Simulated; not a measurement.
# What r²SCAN and HSE06 cost for Zr31BHO64

The system is a supercell of composition Zr31BHO64. A run at the HSE06 level (97 atoms, 1×1×1 shifted k mesh) finished in 33 s, on one NVIDIA GB200 GPU and 8 threads of an Arm Neoverse V2.

Cell: 97 atoms, edges of 10.256, 10.423 and 10.590 Å, angles of 90°, 99.6° and 90°, 11.51 Å³ per atom. Single points with forces, populations and analysis of states, run with an electronic-structure code. Settings: a 1×1×1 shifted k mesh; no spin polarisation; symmetry off. Each run used one NVIDIA GB200 GPU and 8 threads of an Arm Neoverse V2.
- r²SCAN (plane waves to 500 eV with PAW): 4.6 s; gap 4.30 eV, largest force 0.748 eV/Å
- HSE06 (plane waves to 420 eV with PAW): 33 s; gap 5.39 eV, largest force 0.802 eV/Å

No cost ratio is given, since the runs differ in settings. The forces show that the atoms are well away from equilibrium.

The HSE06 run was launched with `dft run in.yaml --threads 8 --pin off --max-ram 118750MiB --runs-dir r --events-out ev --progress --plain --backend cuda --devices 0, --max-vram 170GiB`.

Each time is the wall time of a single run on a shared host, where other jobs can slow it. Other jobs may have used the GPU too. The program was a development build of December 2026, and later builds may differ in speed. Gaps lie between the cell's highest filled and lowest empty level on the k mesh. Results belong to these settings; their convergence is not shown here.
